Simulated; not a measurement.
InGaBHO: results and run times by method

InGaBHO has 5 atoms, and is taken here as neutral and with spin multiplicity 1. A run at the CCSD(T)/def2-SVP level (91 basis functions) finished in 9.0 s, on 1 thread of an Intel Xeon 6975P-C (Granite Rapids). Every run below took under ten seconds.

Neighbour distances include: In–Ga 3.20 Å, In–O 2.56 Å, In–B 2.41 Å, Ga–O 1.98 Å. Single points, computed with an electronic-structure code. Settings: core potential. Each run used 1 thread of an Intel Xeon 6975P-C (Granite Rapids).

Method   Basis                       Energy (hartree)  Correlation energy (hartree)  Wall time  Notes
MP2      def2-TZVPP (174 functions)  −2213.47988       −0.81315                      7.5 s      15 frozen orbitals
CCSD(T)  def2-SVP (91 functions)     −2212.86850       −0.57460                      9.0 s      15 frozen orbitals

No ratio is drawn from the two times, since the runs differ in settings.

The CCSD(T)/def2-SVP run was launched with:
    dft run input.yaml --threads 1 --pin off --max-ram 2610MiB --events-out events.jsonl --progress --plain --runs-dir runs

Times are wall-clock times, each measured once on a host shared with other jobs, which makes it rough. The times of the program are those of a development build of December 2026. Unless noted, its times include a search for a lower state from other starts. Results belong to these settings; their convergence is not shown here.
